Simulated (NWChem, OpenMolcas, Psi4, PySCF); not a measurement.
# C5H6: results and run times by method

C5H6 (SMILES C1=CCC=C1) has 11 atoms, and is taken here as neutral and with spin multiplicity 1. A run at the CCSD(T)/6-31G* level (82 basis functions) needed 28 s in Psi4, on 1 thread of an Intel Xeon Platinum 8488C (Sapphire Rapids).

Neighbour distances: C–C 1.34 to 1.49 Å, C–H 1.08 to 1.10 Å. Single points, computed with Psi4 1.11. Settings: 6-31G* (82 functions).

| Method | Energy (hartree) | Correlation energy (hartree) | HOMO–LUMO gap (eV) | Dipole (D) | Wall time | Hardware | Notes |
| --- | --- | --- | --- | --- | --- | --- | --- |
| PBE | −193.83045 | – | 3.95 | 0.52 | 22 s | 1 thread, Intel Xeon Platinum 8488C (Sapphire Rapids) |  |
| r²SCAN | −193.97109 | – | 4.25 | 0.51 | 49 s | 1 thread, Intel Xeon Platinum 8488C (Sapphire Rapids) | also forces |
| HF | −192.79000 | – | 11.99 | 0.34 | 2.6 s | 1 thread, Intel Xeon 6975P-C (Granite Rapids) |  |
| B3LYP | −194.09668 | – | 5.53 | 0.45 | 17 s | 1 thread, Intel Xeon 6975P-C (Granite Rapids) | also forces |
| PBE0 | −193.86010 | – | 5.97 | 0.48 | 25 s | 1 thread, Intel Xeon Platinum 8488C (Sapphire Rapids) | also forces |
| ωB97M-V | −194.00233 | – | 10.37 | 0.45 | 3.5 min | 1 thread, Intel Xeon Platinum 8488C (Sapphire Rapids) |  |
| B2PLYP | −193.86166 | – | – | – | 14 s | 1 thread, Intel Xeon 6975P-C (Granite Rapids) | 5 frozen orbitals; density fitting for correlation |
| MP2 | −193.41780 | −0.62780 | – | – | 4.2 s | 1 thread, Intel Xeon 6975P-C (Granite Rapids) | 5 frozen orbitals |
| MP3 | −193.45164 | −0.66165 | – | – | 5.4 s | 1 thread, Intel Xeon 6975P-C (Granite Rapids) | 5 frozen orbitals |
| CCSD | −193.46013 | −0.67013 | – | – | 14 s | 1 thread, Intel Xeon 6975P-C (Granite Rapids) | 5 frozen orbitals |
| CCSD(T) | −193.48678 | −0.69679 | – | – | 28 s | 1 thread, Intel Xeon Platinum 8488C (Sapphire Rapids) | 5 frozen orbitals |

At the same numerical settings on the same kind of machine, MP3 took about 1.3 times as long as MP2, and CCSD about 3.4 times. No ratio to MP2 is drawn for CCSD(T), since the runs differ in hardware. MP2 gives 90 % of the correlation energy of CCSD(T).

The geometry is the same as above. Single points, computed with PySCF 2.14.0. Settings: 6-31G* (82 functions). Hardware for each run: 1 thread of an Intel Xeon at 2.7 GHz.

| Method | Energy (hartree) | Correlation energy (hartree) | HOMO–LUMO gap (eV) | Dipole (D) | Notes |
| --- | --- | --- | --- | --- | --- |
| PBE | −193.83045 | – | 3.95 | 0.52 |  |
| r²SCAN | −193.97107 | – | 4.25 | 0.51 |  |
| B3LYP | −194.09668 | – | 5.53 | 0.45 |  |
| B2PLYP | −193.86174 | – | – | – | 5 frozen orbitals |
| CCSD(T) | −193.48678 | −0.69679 | – | – | 5 frozen orbitals |

The geometry is the same as above. Single points, computed with OpenMolcas 26.06. Settings: 6-31G* (82 functions). Each run used 1 thread of an Intel Xeon Platinum 8375C (Ice Lake).

| Method | Energy (hartree) | Correlation energy (hartree) | HOMO–LUMO gap (eV) | Dipole (D) | Notes |
| --- | --- | --- | --- | --- | --- |
| PBE | −193.83045 | – | 3.95 | 0.52 | also forces |
| r²SCAN | −193.97106 | – | 4.25 | 0.51 | also forces |
| HF | −192.79000 | – | 11.99 | 0.34 | also forces |
| PBE0 | −193.86010 | – | 5.97 | 0.48 | also forces |
| B2PLYP | −193.86173 | – | – | – | 5 frozen orbitals |
| MP2 | −193.41780 | −0.62780 | – | – | 5 frozen orbitals |
| CCSD(T) | −193.48678 | −0.69679 | – | – | 5 frozen orbitals |

MP2 gives 90 % of the correlation energy of CCSD(T).

The geometry is the same as above. Single points, run with NWChem 7.3.0. Settings: 6-31G* (82 functions).

| Method | Energy (hartree) | Correlation energy (hartree) | HOMO–LUMO gap (eV) | Dipole (D) | Hardware | Notes |
| --- | --- | --- | --- | --- | --- | --- |
| PBE | −193.83045 | – | – | – | 1 thread, Intel Xeon Platinum 8488C (Sapphire Rapids) | also forces |
| r²SCAN | −193.97107 | – | 4.25 | 0.51 | 1 thread, Intel Xeon Platinum 8488C (Sapphire Rapids) | also forces |
| HF | −192.79000 | – | 11.99 | 0.34 | 1 thread, Intel Xeon Platinum 8259CL (Cascade Lake) | also forces |
| B3LYP | −194.09668 | – | 5.53 | 0.45 | 1 thread, Intel Xeon Platinum 8488C (Sapphire Rapids) | also forces |
| B2PLYP | −193.86174 | – | – | – | 1 thread, AMD EPYC 9R14 (Zen 4) | 5 frozen orbitals |
| MP2 | −193.41780 | −0.62780 | – | – | 1 thread, Intel Xeon Platinum 8259CL (Cascade Lake) | 5 frozen orbitals; also forces |
| MP3 | −193.45164 | −0.66165 | – | – | 1 thread, AMD EPYC 9R14 (Zen 4) | 5 frozen orbitals |
| CCSD | −193.46013 | −0.67013 | – | – | 1 thread, Intel Xeon Platinum 8259CL (Cascade Lake) | 5 frozen orbitals |

MP2 gives 94 % of the correlation energy of CCSD.

The CCSD(T) (Psi4) run was launched with `python calc.py`.

Times are wall-clock times, each measured once on a host shared with other jobs, which makes it rough. The results hold for the settings shown, and need not be converged.
